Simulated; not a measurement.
# GaSi2PH6: results and run times by method

GaSi2PH6 has 10 atoms, and is taken here as neutral and with spin multiplicity 1. A run at the r²SCAN-D4/def2-SVP level (116 basis functions) needed 3.6 s, on 2 threads of an Arm Neoverse V2.

Neighbour distances include: Ga–P 2.67 Å, Si–P 2.29 Å, Si–Si 2.29 Å, P–H 1.39 Å. No bond of normal length joins GaSi2PH5 and H, which come within 2.16 Å. Single points, run with an electronic-structure code. Each one ran with 2 threads of an Arm Neoverse V2.

| Method | Basis | Energy (hartree) | HOMO–LUMO gap (eV) | Wall time | Notes |
| --- | --- | --- | --- | --- | --- |
| r²SCAN-D4 | def2-SVP (116 functions) | −2848.07698 | 1.61 | 3.6 s | no search from other starts |
| HF | STO-3G (51 functions) | −2812.25888 | – | 1.5 s |  |

No cost ratio is given, since the runs differ in settings.

The r²SCAN-D4/def2-SVP run was launched with `dft run input.yaml --threads 2 --pin off --max-ram 4350MiB --events-out events.jsonl --progress --plain --runs-dir runs`.

Each time is the wall time of a single run on a host shared with other jobs, which makes it rough. The times of the program are those of a development build of December 2026. Unless noted, its times include a search for a lower state from other starts. The results hold for the settings shown, and need not be converged.
